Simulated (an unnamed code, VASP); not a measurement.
# What PBE and HSE06 cost for HgI3

The system is a crystal of composition HgI3. A run at the HSE06 level (4 atoms, 2×2×2 k mesh) needed 3.2 min in VASP, with 1 MPI rank on an Intel Xeon Platinum 8488C (Sapphire Rapids).

Cell: 4 atoms, space group Pm-3m, edges of 5.290 Å, angles of 90°, 37.00 Å³ per atom. Single point, computed with VASP 6.6.1. Settings: plane waves to 400 eV with PAW (Hg, I); a 2×2×2 k mesh; no spin polarisation. HSE06 took 3.2 min with 1 MPI rank on an Intel Xeon Platinum 8488C (Sapphire Rapids). Result: no gap, pressure −2.5 GPa.

The time of HSE06 includes a first step with PBE, which took 13 s.

Starting cell: 4 atoms, space group Pm-3m, edges of 5.548 Å, angles of 90°, 42.69 Å³ per atom. Relaxation of cell and atoms, computed with the unnamed code. Further output: fields on a grid. Settings: plane waves to 420 eV with PAW; an 8×8×8 k mesh; no spin polarisation; PBE. Result: relaxed volume 35.83 Å³/atom, no gap.

Each step of the HSE06 run was launched with `mpirun -np 1 vasp_std > vasp.out`.

Times are wall-clock times, each measured once on a host shared with other jobs, which makes it rough. The 2×2×2 mesh is coarse, and a denser one would cost more. Results belong to these settings; their convergence is not shown here.
